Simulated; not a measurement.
# The cost of calculations on Mg2H

Mg2H has 3 atoms, and is taken here with a charge of +1 and with spin multiplicity 3, which need not be its ground state. A run at the full CI/aug-cc-pVDZ level (63 basis functions) took 5.5 s, on 1 thread of an Arm Neoverse V2. Every run below took under a minute.

Neighbour distances: Mg–Mg 2.84 Å, Mg–H 1.85 Å. Single points, run with an electronic-structure code.

| Method | Basis | Energy (hartree) | Correlation energy (hartree) | Wall time | Hardware | Notes |
| --- | --- | --- | --- | --- | --- | --- |
| PBE | aug-cc-pVDZ (63 functions) | −400.20554 | – | 2.3 s | 1 thread, Arm Neoverse V2 | unrestricted |
| revPBE | aug-cc-pVDZ (63 functions) | −400.37242 | – | 2.2 s | 1 thread, Arm Neoverse V2 | unrestricted |
| r²SCAN | aug-cc-pVDZ (63 functions) | −400.40665 | – | 5.5 s | 1 thread, Arm Neoverse V2 | unrestricted |
| HF | aug-cc-pVDZ (63 functions) | −399.55333 | – | 0.51 s | 1 thread, Arm Neoverse V2 | unrestricted |
| B3LYP | aug-cc-pVDZ (63 functions) | −400.49868 | – | 2.9 s | 1 thread, Arm Neoverse V2 | unrestricted |
| PBE0 | aug-cc-pVDZ (63 functions) | −400.24698 | – | 3.1 s | 1 thread, Arm Neoverse V2 | unrestricted |
| ωB97M-V | aug-cc-pVDZ (63 functions) | −400.42281 | – | 15 s | 1 thread, Arm Neoverse V2 | unrestricted |
| B2PLYP | aug-cc-pVDZ (63 functions) | −400.22742 | – | 2.9 s | 1 thread, Arm Neoverse V2 | 10 frozen orbitals; unrestricted |
| MP2 | aug-cc-pVDZ (63 functions) | −399.58507 | −0.03290 | 1.2 s | 1 thread, Arm Neoverse V2 | 10 frozen orbitals; restricted open-shell; also forces |
| RPA@PBE | aug-cc-pVDZ (63 functions) | −399.65377 | −0.11261 | 2.8 s | 1 thread, Arm Neoverse V2 | 10 frozen orbitals; unrestricted |
| FIC-NEVPT4(SD)(4,6) | def2-mTZVP (31 functions) | −400.12221 | – | 1.1 s | 1 thread, Arm Neoverse V2 | frozen core; restricted open-shell; scalar-relativistic |
| CCSD(T) | aug-cc-pVDZ (63 functions) | −399.59865 | −0.04532 | 1.8 s | 1 thread, Arm Neoverse V2 | 10 frozen orbitals; unrestricted |
| CCSD(T) | def2-QZVPP (156 functions) | −399.61999 | −0.05044 | 5.5 s | 4 threads, Arm Neoverse V2 | 10 frozen orbitals; unrestricted |
| CCSDT(Q) | aug-cc-pVDZ (63 functions) | −399.59905 | −0.04572 | 15 s | 1 thread, Arm Neoverse V2 | 10 frozen orbitals; unrestricted |
| full CI | aug-cc-pVDZ (63 functions) | −399.59899 | – | 5.5 s | 1 thread, Arm Neoverse V2 | 10 frozen orbitals; restricted open-shell |

No ratio to PBE/aug-cc-pVDZ is drawn for the higher levels, because of different hardware or settings or searches for a lower state. CCSDT(Q)/aug-cc-pVDZ lies 0.40 millihartree below CCSD(T)/aug-cc-pVDZ.

The full CI/aug-cc-pVDZ run was launched with `dft run in.yaml --threads 1 --pin off --events-out ev --progress --plain --max-ram 2393MiB`.

Times are wall-clock times, each measured once on a shared host, where other jobs can slow it. The program was a development build of December 2026, and later builds may differ in speed. Unless noted, its times include a search for a lower state from other starts. Results belong to these settings; their convergence is not shown here.
